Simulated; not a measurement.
# Timings for C2H9BSi3: MP2 and CCSD(T)

C2H9BSi3 has 15 atoms, and is taken here as neutral and with spin multiplicity 1. A run at the CCSD(T)/def2-SVP level (141 basis functions) finished in 58 s, on 2 threads of an Intel Xeon at 2.5 GHz (Skylake/Cascade Lake).

Neighbour distances include: Si–Si 2.34 to 2.36 Å, Si–C 1.88 Å, B–Si 2.04 Å, C–C 1.28 Å. Single points, computed with an electronic-structure code. Each one ran with 2 threads of an Intel Xeon at 2.5 GHz (Skylake/Cascade Lake).

| Method | Basis | Energy (hartree) | Correlation energy (hartree) | Wall time | Notes |
| --- | --- | --- | --- | --- | --- |
| MP2 | def2-TZVPP (345 functions) | −973.22625 | −0.81748 | 57 s | 18 frozen orbitals |
| CCSD(T) | def2-SVP (141 functions) | −972.76602 | −0.77547 | 58 s | 18 frozen orbitals |

No ratio is drawn from the two times, since the runs differ in settings.

The CCSD(T)/def2-SVP run was launched with `dft run input.yaml --threads 2 --pin off --max-ram 5220MiB --events-out events.jsonl --progress --plain --runs-dir runs`.

Each time is the wall time of a single run on a host shared with other jobs, which makes it rough. The times of the program are those of a development build of December 2026. Unless noted, its times include a search for a lower state from other starts. The results hold for the settings shown, and need not be converged.
